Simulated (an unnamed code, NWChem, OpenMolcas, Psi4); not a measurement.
# How long does CCSD(T) take for InNH3?

InNH3 (SMILES [NH2][InH]) has 5 atoms, and is taken here as neutral and with spin multiplicity 2. A run at the CCSD(T)/def2-SVP level (55 basis functions) needed 13 s in the unnamed code, on 1 thread of an Arm Neoverse V1.

Neighbour distances: In–N 2.04 Å, In–H 1.76 Å, N–H 1.01 Å. Single points, computed with the unnamed code. Settings: def2-SVP (55 functions); unrestricted; core potential. Each run used 1 thread of an Arm Neoverse V1.

| Method | Energy (hartree) | Correlation energy (hartree) | Wall time | Notes |
| --- | --- | --- | --- | --- |
| PBE | −246.53067 | – | 4.8 s |  |
| revPBE | −246.63587 | – | 4.8 s |  |
| r²SCAN | −246.63860 | – | 12 s |  |
| HF | −245.32464 | – | 1.6 s |  |
| B3LYP | −246.66994 | – | 6.3 s |  |
| HSE06 | −246.52916 | – | 7.5 s |  |
| PBE0 | −246.53349 | – | 6.6 s |  |
| PBE-QIDH | −246.23164 | – | 7.8 s | 5 frozen orbitals |
| MP2 | −245.57677 | −0.25213 | 1.5 s | 5 frozen orbitals |
| RPA@PBE | −245.73171 | −0.44035 | 7.2 s | 5 frozen orbitals |
| CCSD(T) | −245.60769 | −0.28305 | 13 s | 5 frozen orbitals |

No ratio to PBE is drawn for the higher levels, because of different settings or searches for a lower state. MP2 gives 89 % of the correlation energy of CCSD(T).

The geometry is the same as above. Single points, computed with OpenMolcas 26.06. Settings: def2-SVP (55 functions); core potential. Each one ran with 1 thread of an Intel Xeon 6975P-C (Granite Rapids).

| Method | Energy (hartree) | Dipole (D) | Notes |
| --- | --- | --- | --- |
| PBE | −246.53067 | 1.17 | unrestricted; also forces |
| r²SCAN | −246.63851 | 1.10 | unrestricted |
| HF | −245.32464 | 1.10 | unrestricted; also forces |
| PBE0 | −246.53349 | 1.05 | unrestricted; also forces |
| CCSD(T) | −245.60766 | – | 5 frozen orbitals; restricted open-shell |

The geometry is the same as above. Single points, computed with Psi4 1.11. Settings: def2-SVP (55 functions); unrestricted; core potential.

| Method | Energy (hartree) | Correlation energy (hartree) | Dipole (D) | Notes |
| --- | --- | --- | --- | --- |
| PBE | −246.53067 | – | 1.17 | also forces |
| r²SCAN-D4 | −246.63968 | – | 1.10 | density fitting |
| HF | −245.32464 | – | 1.10 |  |
| HSE06 | −246.53670 | – | 1.06 | also forces |
| MP2 | −245.57677 | −0.25213 | – | 5 frozen orbitals |
| CCSD(T) | −245.60769 | −0.28305 | – | 5 frozen orbitals |

No ratio to PBE is drawn for the higher levels, since the runs differ in hardware or settings. MP2 gives 89 % of the correlation energy of CCSD(T).

The geometry is the same as above. Single points, computed with NWChem 7.3.0. Settings: def2-SVP (55 functions); unrestricted; core potential. Each one ran with 1 thread of an Intel Xeon at 2.3 GHz.

| Method | Energy (hartree) | Correlation energy (hartree) | Dipole (D) | Notes |
| --- | --- | --- | --- | --- |
| PBE | −246.53067 | – | – | also forces |
| HF | −245.32464 | – | 1.10 | also forces |
| B3LYP | −246.66994 | – | – | also forces |
| MP2 | −245.57677 | −0.25213 | – | 5 frozen orbitals; also forces |
| CCSD(T) | −245.60769 | −0.28305 | – | 5 frozen orbitals |

At the same numerical settings on the same kind of machine, B3LYP took about as long as PBE. No ratio to PBE is drawn for MP2 or CCSD(T), since the runs differ in settings. MP2 gives 89 % of the correlation energy of CCSD(T).

The CCSD(T) (unnamed code) run was launched with `dft run molecule.yaml --threads 1 --pin off --max-ram 3480MiB --events-out events.jsonl --progress --plain --runs-dir runs`.

Times are wall-clock times, each measured once on a shared host, where other jobs can slow it. The times of the unnamed code are those of a development build of December 2026. Unless noted, its times include a search for a lower state from other starts. Results belong to these settings; their convergence is not shown here.
